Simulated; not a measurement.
# What HF and r²SCAN cost for CH2Si2Sn

CH2Si2Sn (SMILES C1=[Si]2[SnH]=[Si]12) has 6 atoms, and is taken here as neutral and with spin multiplicity 1. A run at the r²SCAN-D4/def2-SVP level (86 basis functions) took 2.9 s, on 1 thread of an Arm Neoverse V2. Every run below took under ten seconds.

Neighbour distances include: Sn–Si 2.72 Å, Si–Si 2.66 Å, Si–C 1.82 Å, Sn–H 1.91 Å. Single points, computed with an electronic-structure code. Each one ran with 1 thread of an Arm Neoverse V2.
- r²SCAN-D4 (def2-SVP, 86 functions; no search from other starts; core potential): 2.9 s; energy −832.31303 hartree
- HF (STO-3G, 52 functions): 0.78 s; energy −6572.89877 hartree

No ratio is drawn from the two times, since the runs differ in settings.

The r²SCAN-D4/def2-SVP run was launched with `dft run input.yaml --threads 1 --pin off --max-ram 2610MiB --events-out events.jsonl --progress --plain --runs-dir runs`.

Times are wall-clock times, each measured once on a host shared with other jobs, which makes it rough. The program was a development build of December 2026, and later builds may differ in speed. Unless noted, its times include a search for a lower state from other starts. Results belong to these settings; their convergence is not shown here.
